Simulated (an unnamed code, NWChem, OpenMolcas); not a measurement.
How long does CCSD(T) take for CH5FOSn?

CH5FOSn (SMILES FC[O][SnH3]) has 9 atoms, and is taken here as neutral and with spin multiplicity 3, which need not be its ground state. A run at the CCSD(T)/def2-SVP level (93 basis functions) took 6.4 min in the unnamed code, on 1 thread of an Arm Neoverse V1.

Neighbour distances include: Sn–O 1.99 Å, C–F 1.40 Å, C–O 1.35 Å, Sn–H 1.70 Å. Single points, run with the unnamed code. Settings: def2-SVP (93 functions); unrestricted; core potential. Hardware for each run: 1 thread of an Arm Neoverse V1.

Method    Energy (hartree)  Correlation energy (hartree)  Wall time  Notes
BLYP      −429.96703        –                             23 s
PBE       −429.83950        –                             22 s
r²SCAN    −430.04283        –                             50 s
HF        −428.01125        –                             30 s
B3LYP     −430.13777        –                             33 s
PBE0      −429.84354        –                             33 s
ωB97M-V   −429.92102        –                             5.6 min
PBE-QIDH  −429.46934        –                             38 s       7 frozen orbitals
MP2       −428.60415        −0.59290                      28 s       7 frozen orbitals
RPA@PBE   −428.95700        −1.04309                      56 s       7 frozen orbitals
CCSD(T)   −428.67351        −0.66227                      6.4 min    7 frozen orbitals

No ratio to PBE is drawn for the higher levels, because of different settings or searches for a lower state. MP2 gives 90 % of the correlation energy of CCSD(T).

The geometry is the same as above. Single points, computed with OpenMolcas 26.06. Settings: def2-SVP (93 functions); unrestricted; core potential. Each one ran with 1 thread of an Arm Neoverse V1.

Method  Energy (hartree)  Dipole (D)
PBE     −429.83950        3.44
r²SCAN  −430.04276        3.87
HF      −428.01125        5.68
B3LYP   −430.13777        3.77

The geometry is the same as above. Single points, computed with NWChem 7.3.0. Settings: def2-SVP (93 functions); unrestricted; core potential.

Method  Energy (hartree)  Correlation energy (hartree)  Dipole (D)  Notes
PBE     −429.83950        –                             3.44
HF      −428.01125        –                             5.68
B3LYP   −430.13778        –                             3.77
MP2     −428.60415        −0.59290                      –           7 frozen orbitals

The CCSD(T) run was launched with:
    dft run molecule.yaml --threads 1 --pin off --max-ram 3480MiB --events-out events.jsonl --progress --plain --runs-dir runs

Each time is the wall time of a single run on a host shared with other jobs, which makes it rough. The unnamed code was a development build of December 2026, and later builds may differ in speed. Unless noted, its times include a search for a lower state from other starts. Results belong to these settings; their convergence is not shown here.
